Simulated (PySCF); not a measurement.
# The cost of calculations on C7H13Al

C7H13Al (SMILES C1[CH2][AlH][CH](C2CC2)C1) has 21 atoms, and is taken here as neutral and with spin multiplicity 1. A TDDFT calculation at the B3LYP/def2-SVPD level (268 basis functions) needed 51 s in PySCF, on 1 thread of an Arm Neoverse V1.

Neighbour distances: Al–C 1.97 to 1.98 Å, C–C 1.50 to 1.54 Å, Al–H 1.59 Å, C–H 1.09 to 1.11 Å. NMR calculation with field gradients, run with PySCF 2.14.0 (with in-house routines). Settings: pcSseg-1 (208 functions); density fitting. PBE0 took 44 s on 1 thread of an Arm Neoverse V1. Result: mean C shielding 163.1 ppm, mean H shielding 30.20 ppm, HOMO–LUMO gap 5.39 eV.

Neighbour distances: Al–C 1.97 to 1.98 Å, C–C 1.50 to 1.54 Å, Al–H 1.59 Å, C–H 1.09 to 1.11 Å. TDDFT calculation with polarisability, run with PySCF 2.14.0 (with in-house routines). Settings: def2-SVPD (268 functions); density fitting; continuum solvent, acetonitrile. B3LYP (6 singlets) took 51 s on 1 thread of an Arm Neoverse V1. Result: lowest singlet excitation 4.23 eV, HOMO–LUMO gap 5.30 eV.

Each time is the wall time of a single run on a shared host, where other jobs can slow it. The results hold for the settings shown, and need not be converged.
